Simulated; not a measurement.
# Timings for SnSi2H2: HF and r²SCAN

SnSi2H2 (SMILES [Si]1=[SiH][SnH]=1) has 5 atoms, and is taken here as neutral and with spin multiplicity 1. A run at the r²SCAN-D4/def2-SVP level (72 basis functions) finished in 3.9 s, on 1 thread of an Intel Xeon at 2.5 GHz (Skylake/Cascade Lake). Every run below took under ten seconds.

Neighbour distances: Sn–Si 2.69 to 2.89 Å, Si–Si 2.18 Å, Sn–H 1.97 Å, Si–H 1.48 Å. Single points, run with an electronic-structure code. Each one ran with 1 thread of an Intel Xeon at 2.5 GHz (Skylake/Cascade Lake).

| Method | Basis | Energy (hartree) | Wall time | Notes |
| --- | --- | --- | --- | --- |
| r²SCAN-D4 | def2-SVP (72 functions) | −794.25260 | 3.9 s | no search from other starts; core potential |
| HF | STO-3G (47 functions) | −6535.43786 | 1.7 s |  |

No ratio is drawn from the two times, since the runs differ in settings.

The r²SCAN-D4/def2-SVP run was launched with `dft run input.yaml --threads 1 --pin off --max-ram 2610MiB --events-out events.jsonl --progress --plain --runs-dir runs`.

Times are wall-clock times, each measured once on a shared host, where other jobs can slow it. The times of the program are those of a development build of December 2026. Unless noted, its times include a search for a lower state from other starts. The results hold for the settings shown, and need not be converged.
